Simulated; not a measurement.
# Timings for Zn15Si16As32: PBEsol and HSE06

The system is a supercell of composition Zn15Si16As32 with a charge of −2 per cell. A run at the HSE06 level (63 atoms, 1×1×1 shifted k mesh) took 31 s, on one NVIDIA GB200 GPU and 8 threads of an Arm Neoverse V2.

Cell: 63 atoms, edges of 11.171, 11.171 and 10.916 Å, angles of 90°, 21.62 Å³ per atom. Single point with forces, populations and analysis of states, computed with an electronic-structure code. Settings: plane waves to 420 eV with PAW; a 1×1×1 shifted k mesh; no spin polarisation; symmetry off. HSE06 took 31 s on one NVIDIA GB200 GPU and 8 threads of an Arm Neoverse V2. Result: gap 1.89 eV, largest force 0.297 eV/Å.

Starting cell: 63 atoms, edges of 11.171, 11.171 and 10.916 Å, angles of 90°, 21.62 Å³ per atom. Its atoms' positions may differ from those above. Relaxation of the atoms, run with an electronic-structure code. Further output: populations. Settings: plane waves to 420 eV with PAW; a 1×1×1 shifted k mesh; no spin polarisation; symmetry off. PBEsol took 3.9 s on one NVIDIA GB200 GPU and 8 threads of an Arm Neoverse V2. Result: gap 1.45 eV.

The HSE06 run was launched with `dft run in.yaml --threads 8 --pin off --max-ram 118750MiB --runs-dir r --events-out ev --progress --plain --backend cuda --devices 0, --max-vram 170GiB`.

Each time is the wall time of a single run on a shared host, where other jobs can slow it. Other jobs may have used the GPU too. The times of the program are those of a development build of December 2026. Gaps lie between the cell's highest filled and lowest empty level on the k mesh. The results hold for the settings shown, and need not be converged.
